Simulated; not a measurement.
# Timings for C2H4ClSi: HF and r²SCAN

C2H4ClSi (SMILES [CH-]=[Si](C)Cl) has 8 atoms, and is taken here with a charge of −1 and with spin multiplicity 1. A run at the r²SCAN-D4/def2-SVPD level (123 basis functions) needed 2.1 s, on 2 threads of an Arm Neoverse V2. Every run below took under ten seconds.

Neighbour distances: Si–Cl 2.36 Å, Si–C 1.72 to 1.89 Å, C–H 1.09 to 1.10 Å. Single points, run with an electronic-structure code. Hardware for each run: 2 threads of an Arm Neoverse V2.

| Method | Basis | Energy (hartree) | Wall time | Notes |
| --- | --- | --- | --- | --- |
| r²SCAN-D4 | def2-SVPD (123 functions) | −827.91755 | 2.1 s | no search from other starts |
| HF | STO-3G (32 functions) | −817.07250 | 0.12 s |  |

No ratio is drawn from the two times, since the runs differ in settings.

The r²SCAN-D4/def2-SVPD run was launched with `dft run input.yaml --threads 2 --pin off --max-ram 4350MiB --events-out events.jsonl --progress --plain --runs-dir runs`.

Times are wall-clock times, each measured once on a host shared with other jobs, which makes it rough. The times of the program are those of a development build of December 2026. Unless noted, its times include a search for a lower state from other starts. The results hold for the settings shown, and need not be converged.
